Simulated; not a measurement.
# What HF and r²SCAN cost for BHTeOCl

BHTeOCl (SMILES [O-]B[Te]Cl) has 5 atoms, and is taken here with a charge of −1 and with spin multiplicity 1. A run at the r²SCAN-D4/def2-SVPD level (113 basis functions) took 3.6 s, on 2 threads of an Arm Neoverse N1. Every run below took under ten seconds.

Neighbour distances: Te–Cl 2.45 Å, B–Te 2.36 Å, B–O 1.24 Å, B–H 1.19 Å. Single points, run with an electronic-structure code. Each one ran with 2 threads of an Arm Neoverse N1.
- r²SCAN-D4 (def2-SVPD, 113 functions; no search from other starts; core potential): 3.6 s; energy −828.85396 hartree
- HF (STO-3G, 47 functions): 0.53 s; energy −7100.51122 hartree

No ratio is drawn from the two times, since the runs differ in settings.

The r²SCAN-D4/def2-SVPD run was launched with `dft run input.yaml --threads 2 --pin off --max-ram 4350MiB --events-out events.jsonl --progress --plain --runs-dir runs`.

Times are wall-clock times, each measured once on a shared host, where other jobs can slow it. The times of the program are those of a development build of December 2026. Unless noted, its times include a search for a lower state from other starts. Results belong to these settings; their convergence is not shown here.
